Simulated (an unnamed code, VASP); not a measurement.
# CrCuSe2: PBEsol and r²SCAN

The system is a crystal of composition CrCuSe2. A run at the r²SCAN level (8 atoms, 4×4×4 k mesh) needed 45 s in the unnamed code, on 1 thread of an Intel Xeon Platinum 8259CL (Cascade Lake).

Cell: 8 atoms, space group I-42d, edges of 5.613, 5.613 and 6.748 Å, angles of 65.4°, 65.4° and 90°, 21.49 Å³ per atom. Single point with forces, stress, populations and fields on a grid, computed with VASP 6.6.1. Settings: plane waves to 600 eV with PAW (Cr_pv, Cu, Se); a 4×4×4 k mesh; noncollinear spin; PBEsol. Result: no gap, pressure −1.6 GPa, largest force 0.524 eV/Å.

The forces show that the atoms are well away from equilibrium.

Another cell: 8 atoms, space group I-42d, edges of 5.546, 5.546 and 6.794 Å, angles of 65.9°, 65.9° and 90°, 21.33 Å³ per atom. Single point with forces, stress and fields on a grid, computed with the unnamed code. Settings: plane waves to 500 eV with PAW; a 4×4×4 k mesh; no spin polarisation. r²SCAN took 45 s on 1 thread of an Intel Xeon Platinum 8259CL (Cascade Lake). Result: no gap, pressure −3.8 GPa, largest force 2.305 eV/Å.

The forces show that the atoms are well away from equilibrium.

The r²SCAN run was launched with `dft run input.yaml --threads 1 --pin off --max-ram 2560MiB --backend cpu --events-out ev --progress --plain --runs-dir out`.

Each time is the wall time of a single run on a host shared with other jobs, which makes it rough. The times of the unnamed code are those of a development build of December 2026. Results belong to these settings; their convergence is not shown here.
